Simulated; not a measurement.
# What HF and r²SCAN cost for CHS2Si

CHS2Si (SMILES [Si+]#SC=S) has 5 atoms, and is taken here with a charge of +1 and with spin multiplicity 1. A run at the r²SCAN-D4/def2-SVP level (73 basis functions) finished in 4.5 s, on 1 thread of an Intel Xeon at 2.5 GHz (Skylake/Cascade Lake).

Neighbour distances: Si–S 2.10 Å, C–S 1.58 to 1.85 Å, C–H 1.08 Å. Single points, run with an electronic-structure code. Hardware for each run: 1 thread of an Intel Xeon at 2.5 GHz (Skylake/Cascade Lake).

| Method | Basis | Energy (hartree) | Wall time | Notes |
| --- | --- | --- | --- | --- |
| r²SCAN-D4 | def2-SVP (73 functions) | −1123.76134 | 4.5 s | no search from other starts |
| HF | STO-3G (33 functions) | −1109.69687 | 1.1 s |  |

No cost ratio is given, since the runs differ in settings.

The r²SCAN-D4/def2-SVP run was launched with `dft run input.yaml --threads 1 --pin off --max-ram 2610MiB --events-out events.jsonl --progress --plain --runs-dir runs`.

Each time is the wall time of a single run on a shared host, where other jobs can slow it. The times of the program are those of a development build of December 2026. Unless noted, its times include a search for a lower state from other starts. The results hold for the settings shown, and need not be converged.
